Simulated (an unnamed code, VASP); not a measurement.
# CoCl2 at 4 levels of theory: results, times and hardware

The system is a crystal of composition CoCl2. A run at the HSE06 level (3 atoms, 6×6×4 k mesh) took 72 s in the unnamed code, on 2 threads of an Arm Neoverse V2.

Cell: 3 atoms, space group P-3m1, edges of 3.553, 3.553 and 6.657 Å, angles of 90°, 90° and 120°, 24.26 Å³ per atom. Single points with forces, stress and populations, computed with the unnamed code. Settings: spin-polarised. Each one ran with 2 threads of an Arm Neoverse V2.

| Method | Basis | k mesh | Gap (eV) | Pressure (GPa) | Largest force (eV/Å) | Net moment (μB) | Wall time | Notes |
| --- | --- | --- | --- | --- | --- | --- | --- | --- |
| PBE | PAW, 420 eV | 12×12×6 | 0.39 | 0.0 | 0.000 | 3.00 | 13 s |  |
| r²SCAN | PAW, 500 eV | 12×12×6 | 1.56 | −0.3 | 0.020 | 3.00 | 61 s | also fields on a grid |
| HSE06 | PAW, 420 eV | 6×6×4 | 4.20 | 0.7 | 0.054 | 3.00 | 72 s | also fields on a grid |

No ratio to PBE is drawn for r²SCAN or HSE06, since the runs differ in settings.

Another cell: 3 atoms, space group P-3m1, edges of 3.540, 3.540 and 5.973 Å, angles of 90°, 90° and 120°, 21.61 Å³ per atom. Single points with forces, stress and populations, computed with VASP 6.6.1. Settings: spin-polarised.

| Method | Basis | k mesh | Gap (eV) | Pressure (GPa) | Largest force (eV/Å) | Net moment (μB) | Hardware | Notes |
| --- | --- | --- | --- | --- | --- | --- | --- | --- |
| PBE | PAW (Cl, Co), 520 eV | 6×6×4 | 0.35 | 0.4 | 0.021 | 3.00 | 1 MPI rank, Intel Xeon Platinum 8488C (Sapphire Rapids) |  |
| r²SCAN | PAW (Cl, Co), 660 eV | 6×6×4 | 1.52 | 0.0 | 0.012 | 3.00 | 1 MPI rank, Intel Xeon Platinum 8375C (Ice Lake) |  |
| HSE06 | PAW (Cl, Co), 520 eV | 5×5×3 | 4.14 | 1.3 | 0.033 | 3.00 | 4 MPI ranks, Intel Xeon Platinum 8375C (Ice Lake) | also fields on a grid |

The starting cell is the same as just above. Relaxations of cell and atoms, run with the unnamed code. Further output: populations. Settings: a 12×12×6 k mesh; spin-polarised.

| Method | Basis | Relaxed volume (Å³/atom) | Gap (eV) | Net moment (μB) | Wall time | Hardware |
| --- | --- | --- | --- | --- | --- | --- |
| PBE | PAW, 420 eV | 24.29 | 0.38 | 3.00 | 3.4 min | 1 thread, Arm Neoverse V2 |
| r²SCAN | PAW, 500 eV | 21.73 | 1.54 | 3.00 | 3.4 min | 1 thread, Arm Neoverse V1 |

No cost ratio is given, since the runs differ in hardware and settings.

Starting cell: 3 atoms, space group C2/m, edges of 3.330, 3.330 and 5.691 Å, angles of 90.3°, 90.3° and 62.8°, 18.70 Å³ per atom. Relaxation of cell and atoms, computed with the unnamed code. Settings: plane waves to 420 eV with PAW; a 5×5×3 k mesh; spin-polarised. PBEsol0 took 20 min on 2 threads of an Intel Xeon Platinum 8488C (Sapphire Rapids). Result: relaxed volume 20.89 Å³/atom, gap 3.47 eV, net moment 1.00 μB.

The HSE06 (unnamed code) run was launched with `dft run input.yaml --threads 2 --pin off --max-ram 2662MiB --backend cpu --events-out ev --progress --plain --runs-dir out`.

Times are wall-clock times, each measured once on a shared host, where other jobs can slow it. The unnamed code was a development build of December 2026, and later builds may differ in speed. With spin, its times can include a search for a lower state. Gaps are read on the k mesh, which can miss the band edges. Some runs may not have reached the lowest state. The results hold for the settings shown, and need not be converged.
